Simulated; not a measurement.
# The cost of calculations on C6H4BF

C6H4BF (SMILES C#CC1=CC(F)=CB1) has 12 atoms, and is taken here as neutral and with spin multiplicity 1. A run at the r²SCAN-D4/def2-SVP level (132 basis functions) took 7.6 s, on 2 threads of an Intel Xeon at 2.5 GHz (Skylake/Cascade Lake). Every run below took under ten seconds.

Neighbour distances include: C–F 1.34 Å, C–C 1.20 to 1.47 Å, B–C 1.55 to 1.61 Å, C–H 1.05 to 1.08 Å. Single points, computed with an electronic-structure code. Each one ran with 2 threads of an Intel Xeon at 2.5 GHz (Skylake/Cascade Lake).

| Method | Basis | Energy (hartree) | HOMO–LUMO gap (eV) | Wall time | Notes |
| --- | --- | --- | --- | --- | --- |
| r²SCAN-D4 | def2-SVP (132 functions) | −355.14360 | 1.68 | 7.6 s | no search from other starts |
| HF | STO-3G (44 functions) | −349.01330 | – | 2.2 s |  |

No ratio is drawn from the two times, since the runs differ in settings.

The r²SCAN-D4/def2-SVP run was launched with `dft run input.yaml --threads 2 --pin off --max-ram 5220MiB --events-out events.jsonl --progress --plain --runs-dir runs`.

Each time is the wall time of a single run on a host shared with other jobs, which makes it rough. The times of the program are those of a development build of December 2026. Unless noted, its times include a search for a lower state from other starts. The results hold for the settings shown, and need not be converged.
